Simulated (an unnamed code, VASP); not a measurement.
# Timings for ZrCd: PBE, HSE06 and more

The system is a crystal of composition ZrCd. A run at the HSE06 level (4 atoms, 5×5×2 k mesh) finished in 26 min in VASP, with 1 MPI rank on an Intel Xeon Platinum 8488C (Sapphire Rapids).

Cell: 4 atoms, space group P4/nmm, edges of 3.103, 3.103 and 9.073 Å, angles of 90°, 21.84 Å³ per atom. Single points with forces and stress, run with VASP 6.6.1. Settings: no spin polarisation.

| Method | Basis | k mesh | Gap (eV) | Pressure (GPa) | Largest force (eV/Å) | Wall time | Hardware | Notes |
| --- | --- | --- | --- | --- | --- | --- | --- | --- |
| PBE | PAW (Cd, Zr_sv), 520 eV | 9×9×3 | none | 1.3 | 0.138 | 43 s | 1 MPI rank, Intel Xeon Platinum 8559C (Emerald Rapids) |  |
| r²SCAN | PAW (Cd, Zr_sv), 550 eV | 6×6×2 | none | 0.1 | 0.160 | 1.7 min | 1 MPI rank, Intel Xeon |  |
| HSE06 | PAW (Cd, Zr_sv), 400 eV | 5×5×2 | none | 0.2 | 0.094 | 26 min | 1 MPI rank, Intel Xeon Platinum 8488C (Sapphire Rapids) | also fields on a grid |

No ratio to PBE is drawn for r²SCAN or HSE06, since the runs differ in hardware and settings. The times of r²SCAN and HSE06 include a first step with PBE, which took 30 s and 15 s.

The starting cell is the same as above. Relaxations of cell and atoms, run with the unnamed code. Settings: a 14×14×6 k mesh; no spin polarisation.

| Method | Basis | Relaxed volume (Å³/atom) | Gap (eV) | Hardware | Notes |
| --- | --- | --- | --- | --- | --- |
| PBE | PAW, 420 eV | 22.17 | none | 1 thread, Intel Xeon 6975P-C (Granite Rapids) | also fields on a grid |
| r²SCAN | PAW, 500 eV | 21.82 | none | 1 thread, Arm Neoverse V2 |  |

Each step of the HSE06 run was launched with `mpirun -np 1 vasp_std > vasp.out`.

Each time is the wall time of a single run on a host shared with other jobs, which makes it rough. The results hold for the settings shown, and need not be converged.
